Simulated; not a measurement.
What HF and r²SCAN cost for GaSi2H5

GaSi2H5 (SMILES [SiH3][Si][GaH2]) has 8 atoms, and is taken here as neutral and with spin multiplicity 1. A run at the r²SCAN-D4/def2-SVP level (93 basis functions) took 6.3 s, on 1 thread of an AMD EPYC (Zen 3). Every run below took under ten seconds.

Neighbour distances: Ga–Si 2.41 Å, Si–Si 2.38 Å, Ga–H 1.63 to 1.70 Å, Si–H 1.47 to 1.48 Å. Single points, run with an electronic-structure code. Each run used 1 thread of an AMD EPYC (Zen 3).

Method     Basis                    Energy (hartree)  HOMO–LUMO gap (eV)  Wall time  Notes
r²SCAN-D4  def2-SVP (93 functions)  −2506.25735       1.85                6.3 s      no search from other starts
HF         STO-3G (41 functions)    −2474.89074       –                   2.5 s

No ratio is drawn from the two times, since the runs differ in settings.

The r²SCAN-D4/def2-SVP run was launched with:
    dft run input.yaml --threads 1 --pin off --max-ram 2610MiB --events-out events.jsonl --progress --plain --runs-dir runs

Each time is the wall time of a single run on a host shared with other jobs, which makes it rough. The program was a development build of December 2026, and later builds may differ in speed. Unless noted, its times include a search for a lower state from other starts. Results belong to these settings; their convergence is not shown here.
